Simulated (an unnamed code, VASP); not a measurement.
# ReBr at 2 levels of theory: results, times and hardware

The system is a crystal of composition ReBr. A run at the r²SCAN level (2 atoms, 10×10×10 k mesh) took 5.4 min in VASP, with 1 MPI rank on an AMD EPYC 7R13 (Zen 3).

Starting cell: 2 atoms, space group Fm-3m, edges of 3.770 Å, angles of 60°, 18.95 Å³ per atom. Relaxation of cell and atoms, computed with the unnamed code. Further output: populations. Settings: plane waves to 420 eV with PAW; an 18×18×18 k mesh; spin-polarised; PBE. Result: relaxed volume 19.56 Å³/atom, no gap, net moment 2.20 μB.

Another cell: 2 atoms, space group Fm-3m, edges of 4.031 Å, angles of 60°, 23.16 Å³ per atom. Single point, computed with VASP 6.6.1. Settings: plane waves to 660 eV with PAW (Br, Re); a 10×10×10 k mesh; no spin polarisation. r²SCAN took 5.4 min with 1 MPI rank on an AMD EPYC 7R13 (Zen 3). Result: no gap, pressure −15.2 GPa.

The time of r²SCAN includes a first step with PBE, which took 38 s. A busy host probably lengthened the run of r²SCAN.

Each step of the r²SCAN run was launched with `mpirun -np 1 vasp_std > vasp.out`.

Times are wall-clock times, each measured once on a host shared with other jobs, which makes it rough. The unnamed code was a development build of December 2026. The results hold for the settings shown, and need not be converged.
